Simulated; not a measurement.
How long does CCSD(T) take for SiNH8O?

SiNH8O (SMILES O[SiH3].[NH4+]) has 11 atoms, and is taken here with a charge of +1 and with spin multiplicity 1. A run at the CCSD(T)/def2-TZVPPD level (261 basis functions) finished in 98 s, on 4 threads of an Arm Neoverse V1. Every run below took under five minutes.

Neighbour distances: Si–O 1.70 Å, Si–H 1.48 Å, O–H 0.96 Å, N–H 1.02 to 1.08 Å. No bond of normal length joins NH4 and SiH4O, which come within 1.55 Å. Single points, computed with an electronic-structure code. Each one ran with 4 threads of an Arm Neoverse V1.

Method     Basis                        Energy (hartree)  Correlation energy (hartree)  HOMO–LUMO gap (eV)  Wall time  Notes
BLYP-D4    def2-TZVPPD (261 functions)  −424.11612        –                             –                   2.1 s
PBE-D4     def2-TZVPPD (261 functions)  −423.84411        –                             –                   1.9 s
B97M-V     def2-TZVPPD (261 functions)  −424.04079        –                             –                   7.0 s
r²SCAN-D4  def2-TZVPPD (261 functions)  −424.05455        –                             –                   3.5 s
HF         STO-3G (27 functions)        −417.69658        –                             –                   0.10 s
HSE06-D4   def2-TZVPPD (261 functions)  −423.86957        –                             –                   2.5 s
PBE0-D4    def2-TZVPPD (261 functions)  −423.88345        –                             8.11                2.6 s
ωB97M-V    def2-TZVPPD (261 functions)  −424.06270        –                             –                   8.0 s
B2PLYP     def2-TZVPPD (261 functions)  −423.93609        –                             –                   4.9 s      7 frozen orbitals
MP2        def2-QZVPPD (469 functions)  −423.47509        −0.65774                      –                   16 s       7 frozen orbitals
CCSD(T)    def2-TZVPPD (261 functions)  −423.47534        −0.67330                      –                   98 s       7 frozen orbitals

At the same numerical settings on the same kind of machine, ωB97M-V/def2-TZVPPD took about 4.2 times as long as PBE-D4/def2-TZVPPD, B2PLYP/def2-TZVPPD about 2.6 times and CCSD(T)/def2-TZVPPD about 51 times. No ratio to PBE-D4/def2-TZVPPD is drawn for MP2/def2-QZVPPD, since the runs differ in settings.

The CCSD(T)/def2-TZVPPD run was launched with:
    dft run in.yaml --threads 4 --pin off --events-out ev --progress --plain --max-ram 9574MiB

Times are wall-clock times, each measured once on a shared host, where other jobs can slow it. The times of the program are those of a development build of December 2026. Unless noted, its times include a search for a lower state from other starts. The results hold for the settings shown, and need not be converged.
